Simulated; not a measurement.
# C6H3NO at 2 levels of theory: results, times and hardware

C6H3NO (SMILES C#CC(C=O)=CC#N) has 11 atoms, and is taken here as neutral and with spin multiplicity 1. A run at the r²SCAN-D4/def2-SVP level (127 basis functions) took 2.0 s, on 2 threads of an Intel Xeon at 2.7 GHz. Every run below took under ten seconds.

Neighbour distances: C–O 1.20 Å, C–N 1.15 Å, C–C 1.20 to 1.48 Å, C–H 1.05 to 1.11 Å. Single points, computed with an electronic-structure code. Each one ran with 2 threads of an Intel Xeon at 2.7 GHz.
- r²SCAN-D4 (def2-SVP, 127 functions; no search from other starts): 2.0 s; energy −359.81749 hartree
- HF (STO-3G, 43 functions): 0.45 s; energy −353.57378 hartree

No ratio is drawn from the two times, since the runs differ in settings.

The r²SCAN-D4/def2-SVP run was launched with `dft run input.yaml --threads 2 --pin off --max-ram 4350MiB --events-out events.jsonl --progress --plain --runs-dir runs`.

Each time is the wall time of a single run on a shared host, where other jobs can slow it. The program was a development build of December 2026, and later builds may differ in speed. Unless noted, its times include a search for a lower state from other starts. The results hold for the settings shown, and need not be converged.
